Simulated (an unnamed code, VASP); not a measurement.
# Timings for Sr2Sb3P: r²SCAN

The system is a crystal of composition Sr2Sb3P. A relaxation of cell and atoms at the r²SCAN+rVV10 level (6 atoms, 4×4×4 k mesh) needed 42 min in VASP, with 1 MPI rank on an Intel Xeon.

Starting cell: 6 atoms, space group R-3m, edges of 5.965 Å, angles of 64.8°, 27.61 Å³ per atom. Relaxation of cell and atoms, run with VASP 6.6.1. Settings: plane waves to 550 eV with PAW (P, Sb, Sr_sv); a 4×4×4 k mesh; no spin polarisation. r²SCAN+rVV10 took 42 min with 1 MPI rank on an Intel Xeon. Result: relaxed volume 28.41 Å³/atom, no gap.

The time of r²SCAN+rVV10 includes a first relaxation with PBE, which took 3.5 min.

Starting cell: 6 atoms, space group R-3m, edges of 6.486 Å, angles of 65.1°, 35.73 Å³ per atom. Relaxation of cell and atoms, run with the unnamed code. Settings: plane waves to 420 eV with PAW; a 4×4×4 k mesh; no spin polarisation; PBEsol. Result: relaxed volume 27.61 Å³/atom, no gap.

Each step of the r²SCAN+rVV10 run was launched with `mpirun -np 1 vasp_std > vasp.out`.

Each time is the wall time of a single run on a host shared with other jobs, which makes it rough. Results belong to these settings; their convergence is not shown here.
